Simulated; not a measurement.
# C4H9BO at 2 levels of theory: results, times and hardware

C4H9BO (SMILES BC1(O)CCC1) has 15 atoms, and is taken here as neutral and with spin multiplicity 1. A run at the r²SCAN-D4/def2-SVP level (129 basis functions) finished in 2.2 s, on 2 threads of an Intel Xeon at 2.7 GHz. Every run below took under ten seconds.

Neighbour distances include: C–O 1.42 Å, C–C 1.53 to 1.58 Å, B–C 1.56 Å, O–H 0.96 Å. Single points, run with an electronic-structure code. Hardware for each run: 2 threads of an Intel Xeon at 2.7 GHz.

| Method | Basis | Energy (hartree) | HOMO–LUMO gap (eV) | Wall time | Notes |
| --- | --- | --- | --- | --- | --- |
| r²SCAN-D4 | def2-SVP (129 functions) | −257.50269 | 3.90 | 2.2 s | no search from other starts |
| HF | STO-3G (39 functions) | −253.04140 | – | 0.39 s |  |

No ratio is drawn from the two times, since the runs differ in settings.

The r²SCAN-D4/def2-SVP run was launched with `dft run input.yaml --threads 2 --pin off --max-ram 5220MiB --events-out events.jsonl --progress --plain --runs-dir runs`.

Times are wall-clock times, each measured once on a shared host, where other jobs can slow it. The program was a development build of December 2026, and later builds may differ in speed. Unless noted, its times include a search for a lower state from other starts. The results hold for the settings shown, and need not be converged.
